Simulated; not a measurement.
# Timings for C2H4BrFO: BLYP, CCSD(T) and more

C2H4BrFO (SMILES CC(O)(F)Br) has 9 atoms, and is taken here as neutral and with spin multiplicity 1. A run at the CCSD(T)/def2-TZVPP level (228 basis functions) finished in 1.7 min, on 4 threads of an Intel Xeon Platinum 8488C (Sapphire Rapids). Every run below took under five minutes.

Neighbour distances include: C–Br 2.00 Å, C–F 1.36 Å, C–O 1.35 Å, C–C 1.50 Å. Single points, run with an electronic-structure code. Each run used 4 threads of an Intel Xeon Platinum 8488C (Sapphire Rapids).

| Method | Basis | Energy (hartree) | Correlation energy (hartree) | HOMO–LUMO gap (eV) | Dipole (D) | Wall time | Notes |
| --- | --- | --- | --- | --- | --- | --- | --- |
| BLYP-D4 | def2-TZVPP (228 functions) | −2827.94339 | – | 5.31 | – | 1.3 s |  |
| revPBE-D4 | def2-TZVPP (228 functions) | −2827.68143 | – | 5.43 | – | 1.2 s |  |
| B97M-V | def2-TZVPP (228 functions) | −2827.44323 | – | 6.17 | – | 4.4 s |  |
| r²SCAN-D4 | def2-TZVPP (228 functions) | −2827.82840 | – | 5.96 | 1.31 | 2.5 s | also forces |
| HSE06-D4 | def2-TZVPP (228 functions) | −2827.39560 | – | 7.01 | – | 2.2 s |  |
| PBE0-D4 | def2-TZVPP (228 functions) | −2827.40327 | – | 7.80 | – | 2.0 s |  |
| ωB97X-V | def2-TZVPP (228 functions) | −2827.64737 | – | 12.47 | – | 4.5 s |  |
| B2PLYP | def2-TZVPP (228 functions) | −2827.40604 | – | – | – | 3.8 s | 13 frozen orbitals |
| MP2 | def2-QZVPP (437 functions) | −2826.44824 | −1.49121 | – | – | 16 s | 13 frozen orbitals |
| RPA@PBE | def2-TZVPP (228 functions) | −2826.53045 | −1.69736 | – | – | 3.8 s | 13 frozen orbitals |
| CCSD(T) | def2-TZVPP (228 functions) | −2826.06558 | −1.16912 | – | – | 1.7 min | 13 frozen orbitals |

With matching settings and hardware, B2PLYP/def2-TZVPP took about 2.9 times as long as BLYP-D4/def2-TZVPP, RPA@PBE/def2-TZVPP about 2.9 times and CCSD(T)/def2-TZVPP about 80 times. No ratio to BLYP-D4/def2-TZVPP is drawn for r²SCAN-D4/def2-TZVPP or MP2/def2-QZVPP, since the runs differ in settings.

The CCSD(T)/def2-TZVPP run was launched with `dft run in.yaml --threads 4 --pin off --events-out ev --progress --plain --max-ram 10444MiB`.

Times are wall-clock times, each measured once on a shared host, where other jobs can slow it. The times of the program are those of a development build of December 2026. Unless noted, its times include a search for a lower state from other starts. The results hold for the settings shown, and need not be converged.
